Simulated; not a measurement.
# Ge2Se at 3 levels of theory: results, times and hardware

Ge2Se has 3 atoms, and is taken here with a charge of −1 and with spin multiplicity 2. A run at the PBE0-D4/def2-TZVPD level (165 basis functions) needed 6.5 s, on 4 threads of an Arm Neoverse V1, building on an earlier run. Every run below took under ten seconds.

Neighbour distances: Ge–Se 2.36 Å, Ge–Ge 2.55 Å. Single points, run with an electronic-structure code. Settings: def2-TZVPD (165 functions); unrestricted; no search from other starts; started from an earlier run. Hardware for each run: 4 threads of an Arm Neoverse V1.

| Method | Energy (hartree) | Wall time |
| --- | --- | --- |
| PBE-D4 | −6554.68862 | 3.1 s |
| r²SCAN-D4 | −6555.63451 | 8.0 s |
| PBE0-D4 | −6554.85973 | 6.5 s |

No ratio to PBE-D4 is drawn for r²SCAN-D4 or PBE0-D4, because of a start from an earlier run. The highest filled level lies above zero in at least one run, where the extra charge is then held only by the finite basis.

The PBE0-D4 run was launched with `dft run in.yaml --threads 4 --pin off --events-out ev --progress --plain --max-ram 3916MiB`.

Each time is the wall time of a single run on a shared host, where other jobs can slow it. The times of the program are those of a development build of December 2026. Results belong to these settings; their convergence is not shown here.
